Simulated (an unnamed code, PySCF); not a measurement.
# Timings for C2H9GaN2Si: r²SCAN and more

C2H9GaN2Si (SMILES N[CH2][GaH2-][N+]#C[SiH3]) has 15 atoms, and is taken here as neutral and with spin multiplicity 1. An NMR calculation at the PBE0/pcSseg-1 level (178 basis functions) finished in PySCF.

Neighbour distances include: Ga–N 1.96 Å, Ga–C 2.01 Å, Si–C 1.88 Å, C–N 1.15 to 1.48 Å. Single points, run with the unnamed code. Each one ran with 4 threads of an Arm Neoverse V1.

| Method | Basis | Energy (hartree) | Wall time | Notes |
| --- | --- | --- | --- | --- |
| r²SCAN-D4 | def2-SVP (151 functions) | −2404.79483 | 2.3 s | no search from other starts |
| HF | STO-3G (56 functions) | −2374.00621 | 0.32 s |  |

No ratio is drawn from the two times, since the runs differ in settings.

Another geometry was used too. Neighbour distances include: Ga–N 1.93 Å, Ga–C 2.05 Å, Si–C 1.87 Å, C–N 1.16 to 1.47 Å. NMR calculation with field gradients, a triplet excitation and fields on a grid, run with PySCF 2.14.0 (with in-house routines). Settings: pcSseg-1 (178 functions); density fitting; PBE0. Result: mean C shielding 96.7 ppm, mean H shielding 28.71 ppm, HOMO–LUMO gap 3.51 eV.

The r²SCAN-D4/def2-SVP run was launched with `dft run input.yaml --threads 4 --pin off --max-ram 7830MiB --events-out events.jsonl --progress --plain --runs-dir runs`.

Each time is the wall time of a single run on a shared host, where other jobs can slow it. The unnamed code was a development build of December 2026, and later builds may differ in speed. Unless noted, its times include a search for a lower state from other starts. Results belong to these settings; their convergence is not shown here.
